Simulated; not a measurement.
# Timings for Si3N2H10: r²SCAN, CCSD(T) and more

Si3N2H10 (SMILES N[SiH2]N[SiH2][SiH3]) has 15 atoms, and is taken here as neutral and with spin multiplicity 1. A run at the CCSD(T)/def2-SVP level (132 basis functions) needed 9.3 s, on 2 threads of an Intel Xeon 6975P-C (Granite Rapids). Every run below took under a minute.

Neighbour distances: Si–Si 2.35 Å, Si–N 1.73 to 1.75 Å, Si–H 1.49 to 1.50 Å, N–H 1.01 to 1.02 Å. Single points, computed with an electronic-structure code. Each run used 2 threads of an Intel Xeon 6975P-C (Granite Rapids).

| Method | Basis | Energy (hartree) | Correlation energy (hartree) | Wall time | Notes |
| --- | --- | --- | --- | --- | --- |
| MP2 | def2-TZVPP (328 functions) | −982.49261 | −0.80903 | 11 s | 17 frozen orbitals |
| CCSD(T) | def2-SVP (132 functions) | −981.97274 | −0.73903 | 9.3 s | 17 frozen orbitals |

No cost ratio is given, since the runs differ in settings.

Another geometry was used too. Neighbour distances: Si–Si 2.30 Å, Si–N 1.72 to 1.74 Å, Si–H 1.46 to 1.48 Å, N–H 1.01 Å. Single point, computed with an electronic-structure code. Settings: def2-SVP (132 functions); no search from other starts. r²SCAN-D4 took 1.9 s on 2 threads of an Intel Xeon 6975P-C (Granite Rapids). Result: energy −983.55376 hartree, HOMO–LUMO gap 5.81 eV.

The CCSD(T)/def2-SVP run was launched with `dft run input.yaml --threads 2 --pin off --max-ram 5220MiB --events-out events.jsonl --progress --plain --runs-dir runs`.

Each time is the wall time of a single run on a host shared with other jobs, which makes it rough. The program was a development build of December 2026, and later builds may differ in speed. Unless noted, its times include a search for a lower state from other starts. The results hold for the settings shown, and need not be converged.
